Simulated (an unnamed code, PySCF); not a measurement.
The cost of calculations on C6H6

C6H6 has 12 atoms, and is taken here with a charge of +1 and with spin multiplicity 2. A run at the CCSD(T)/cc-pVDZ level (114 basis functions) took 5.5 min in the unnamed code, on 1 thread of an Arm Neoverse V2. Every run below took under ten minutes.

Neighbour distances: C–C 1.33 to 1.52 Å, C–H 1.08 Å. Single points, run with the unnamed code. Settings: cc-pVDZ (114 functions); unrestricted. Hardware for each run: 1 thread of an Arm Neoverse V2.

Method   Energy (hartree)  Correlation energy (hartree)  Wall time  Notes
BLYP     −231.71334        –                             20 s
PBE      −231.53201        –                             20 s
r²SCAN   −231.70073        –                             40 s
HF       −230.32331        –                             7.5 s
B3LYP    −231.82704        –                             26 s
PBE0     −231.56309        –                             28 s
ωB97M-V  −231.73151        –                             2.8 min
B2PLYP   −231.56821        –                             29 s       6 frozen orbitals
MP2      −231.07014        −0.74683                      8.7 s      6 frozen orbitals
RPA@PBE  −231.48290        −1.20930                      44 s       6 frozen orbitals
CCSD(T)  −231.15127        −0.82796                      5.5 min    6 frozen orbitals

No ratio to PBE is drawn for the higher levels, because of different settings or searches for a lower state. MP2 gives 90 % of the correlation energy of CCSD(T).

Another geometry was used too. Neighbour distances: C–C 1.33 to 1.52 Å, C–H 1.07 to 1.08 Å. Single points, computed with PySCF 2.14.0. Settings: cc-pVDZ (114 functions); unrestricted. Each one ran with 1 thread of an Arm Neoverse V1.

Method  Energy (hartree)  Notes
PBE     −231.53089
r²SCAN  −231.69999
B3LYP   −231.82636
B2PLYP  −231.56768        6 frozen orbitals

The CCSD(T) run was launched with:
    dft run in.yaml --threads 1 --pin off --max-ram 3480MiB --events-out events.jsonl --progress --plain --runs-dir runs

Times are wall-clock times, each measured once on a shared host, where other jobs can slow it. The unnamed code was a development build of December 2026, and later builds may differ in speed. Unless noted, its times include a search for a lower state from other starts. Results belong to these settings; their convergence is not shown here.
